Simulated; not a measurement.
# What r²SCAN and CCSD(T) cost for C2H7BeSi

C2H7BeSi (SMILES [BeH][Si+](C)C) has 11 atoms, and is taken here with a charge of +1 and with spin multiplicity 1. A run at the CCSD(T)/def2-TZVP level (160 basis functions) finished in 25 s, on 2 threads of an Arm Neoverse V1. Every run below took under a minute.

Neighbour distances: Si–C 1.90 Å, Be–Si 2.23 Å, C–H 1.09 Å, Be–H 1.28 Å. Single points, run with an electronic-structure code. Each run used 2 threads of an Arm Neoverse V1.
- r²SCAN-D4 (def2-SVP, 90 functions; no search from other starts): 1.5 s; energy −384.09912 hartree
- HF (STO-3G, 31 functions): 0.10 s; energy −378.76290 hartree

No ratio is drawn from the two times, since the runs differ in settings.

Another geometry was used too. Neighbour distances: Si–C 1.84 Å, Be–Si 2.26 Å, C–H 1.10 to 1.11 Å, Be–H 1.31 Å. Single point, run with an electronic-structure code. Settings: def2-TZVP (160 functions). CCSD(T) (7 frozen orbitals) took 25 s on 2 threads of an Arm Neoverse V1. Result: energy −383.72966 hartree, correlation energy −0.57157 hartree.

The CCSD(T)/def2-TZVP run was launched with `dft run input.yaml --threads 2 --pin off --max-ram 4350MiB --events-out events.jsonl --progress --plain --runs-dir runs`.

Times are wall-clock times, each measured once on a host shared with other jobs, which makes it rough. The program was a development build of December 2026, and later builds may differ in speed. Unless noted, its times include a search for a lower state from other starts. Results belong to these settings; their convergence is not shown here.
